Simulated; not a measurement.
# Timings for Ta3WN4: PBEsol and r²SCAN

The system is a crystal of composition Ta3WN4. A relaxation of cell and atoms at the r²SCAN level (16 atoms, 6×6×6 k mesh) needed 99 s, on 2 threads of an Intel Xeon 6975P-C (Granite Rapids). Every run below took under five minutes.

Starting cell: 16 atoms, space group P-6m2, edges of 5.771, 5.831 and 5.831 Å, angles of 120°, 90° and 90°, 10.62 Å³ per atom. Relaxation of cell and atoms, computed with an electronic-structure code. Settings: plane waves to 500 eV with PAW; a 6×6×6 k mesh; no spin polarisation. r²SCAN took 99 s on 2 threads of an Intel Xeon 6975P-C (Granite Rapids). Result: relaxed volume 10.61 Å³/atom, no gap.

Starting cell: 16 atoms, space group P-6m2, edges of 5.743, 5.808 and 5.808 Å, angles of 120°, 90° and 90°, 10.48 Å³ per atom. Relaxation of cell and atoms, run with an electronic-structure code. Settings: plane waves to 420 eV with PAW; a 6×6×6 k mesh; no spin polarisation. PBEsol took 2.6 min on 2 threads of an AMD EPYC 7R43 (Zen 3). Result: relaxed volume 10.47 Å³/atom, no gap.

The r²SCAN run was launched with `dft run input.yaml --threads 2 --pin off --max-ram 5120MiB --backend cpu --events-out ev --progress --plain --runs-dir out`.

Each time is the wall time of a single run on a host shared with other jobs, which makes it rough. The times of the program are those of a development build of December 2026. The results hold for the settings shown, and need not be converged.
